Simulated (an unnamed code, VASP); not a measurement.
# BaCrS2 at 3 levels of theory: results, times and hardware

The system is a crystal of composition BaCrS2.

Cell: 8 atoms, space group P4/nmm, edges of 4.584, 4.584 and 9.148 Å, angles of 90°, 24.03 Å³ per atom. Single points with populations, computed with the unnamed code. Settings: plane waves to 420 eV with PAW; an 8×8×4 k mesh; spin-polarised. Each run used 1 thread of an Arm Neoverse N1.

| Method | Gap (eV) | Pressure (GPa) | Largest force (eV/Å) | Wall time | Notes |
| --- | --- | --- | --- | --- | --- |
| PBE | 0.11 | – | – | 3.9 min | started from an earlier run; also analysis of states |
| PBEsol | 0.06 | −3.1 | 0.150 | 18 min | also forces, stress, bands on a path, DOS, Bader charges and fields on a grid |

No ratio is drawn from the two times, since the runs differ in settings.

Another cell: 8 atoms, space group P4/nmm, edges of 4.629, 4.629 and 9.062 Å, angles of 90°, 24.27 Å³ per atom. Single point with forces, stress and populations, computed with VASP 6.6.1. Settings: plane waves to 550 eV with PAW (Ba_sv, Cr_pv, S); a 5×5×3 k mesh; spin-polarised; r²SCAN+U (U = 2.43 eV on Cr). Result: gap 0.01 eV, pressure 2.4 GPa, largest force 1.315 eV/Å, net moment 8.00 μB.

The forces show that the atoms are well away from equilibrium. r²SCAN+U includes a first step with PBE.

Each step of the r²SCAN+U run was launched with `mpirun -np 1 vasp_std > vasp.out`.

Each time is the wall time of a single run on a shared host, where other jobs can slow it. The unnamed code was a development build of December 2026, and later builds may differ in speed. With spin, its times can include a search for a lower state. Gaps are read on the k mesh, which can miss the band edges. The results hold for the settings shown, and need not be converged.
